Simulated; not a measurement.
# C3H7Ge: results and run times by method

C3H7Ge has 11 atoms, and is taken here as neutral and with spin multiplicity 2. A run at the CCSD(T)/def2-SVP level (109 basis functions) finished in 56 s, on 2 threads of an Arm Neoverse V1.

Neighbour distances: Ge–C 2.31 to 2.41 Å, C–C 1.39 to 1.50 Å, Ge–H 1.61 Å, C–H 1.09 to 1.11 Å. Single points, computed with an electronic-structure code. Settings: unrestricted. Hardware for each run: 2 threads of an Arm Neoverse V1.
- MP2 (def2-TZVPP, 239 functions; 12 frozen orbitals): 22 s; energy −2193.76670 hartree, correlation energy −0.74873 hartree
- CCSD(T) (def2-SVP, 109 functions; 12 frozen orbitals): 56 s; energy −2193.32577 hartree, correlation energy −0.70223 hartree

No cost ratio is given, since the runs differ in settings.

Another geometry was used too. Neighbour distances: Ge–C 2.17 to 2.25 Å, C–C 1.42 to 1.49 Å, Ge–H 1.62 Å, C–H 1.08 to 1.09 Å. Single point, computed with an electronic-structure code. Settings: def2-SVP (109 functions); unrestricted; no search from other starts. r²SCAN-D4 took 5.4 s on 2 threads of an Arm Neoverse V1. Result: energy −2195.03313 hartree.

The CCSD(T)/def2-SVP run was launched with `dft run input.yaml --threads 2 --pin off --max-ram 4350MiB --events-out events.jsonl --progress --plain --runs-dir runs`.

Times are wall-clock times, each measured once on a host shared with other jobs, which makes it rough. The program was a development build of December 2026, and later builds may differ in speed. Unless noted, its times include a search for a lower state from other starts. Results belong to these settings; their convergence is not shown here.
